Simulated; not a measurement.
# C4H6CdI2N6: results and run times by method

C4H6CdI2N6 has 19 atoms, and is taken here as neutral and with spin multiplicity 1. A run at the RPA@PBE/def2-SVP level (253 basis functions) finished in 22 s, on 6 threads of an Intel Xeon at 2.5 GHz, building on an earlier run.

Neighbour distances include: Cd–I 2.72 Å, Cd–N 2.39 Å, N–N 1.31 to 1.34 Å, C–N 1.36 to 1.37 Å. Single points, computed with an electronic-structure code. Settings: no search from other starts. Hardware for each run: 6 threads of an Intel Xeon at 2.5 GHz.

| Method | Basis | Energy (hartree) | Correlation energy (hartree) | HOMO–LUMO gap (eV) | Wall time | Notes |
| --- | --- | --- | --- | --- | --- | --- |
| PBE-D4 | def2-SVP (253 functions) | −1246.84579 | – | 2.81 | 6.5 s | core potential; started from an earlier run |
| r²SCAN-D4 | def2-TZVP (486 functions) | −1248.02605 | – | 3.31 | 27 s | core potential; started from an earlier run |
| HF | STO-3G (137 functions) | −19588.68883 | – | 10.66 | 5.5 s |  |
| B3LYP-D4 | def2-TZVP (486 functions) | −1248.26123 | – | 4.48 | 38 s | core potential; started from an earlier run |
| PBE0-D4 | def2-SVP (253 functions) | −1246.89029 | – | 4.90 | 13 s | core potential; started from an earlier run |
| MP2 | def2-SVP (253 functions) | −1243.61119 | −2.13817 | – | 18 s | 18 frozen orbitals; core potential; started from an earlier run |
| RPA@PBE | def2-SVP (253 functions) | −1244.48602 | −3.12922 | – | 22 s | 18 frozen orbitals; core potential; started from an earlier run |

No ratio to PBE-D4/def2-SVP is drawn for the higher levels, because of different settings or a start from an earlier run.

The RPA@PBE/def2-SVP run was launched with `dft run in.yaml --threads 6 --pin off --events-out ev --progress --plain --max-ram 7833MiB`.

Each time is the wall time of a single run on a shared host, where other jobs can slow it. The times of the program are those of a development build of December 2026. Results belong to these settings; their convergence is not shown here.
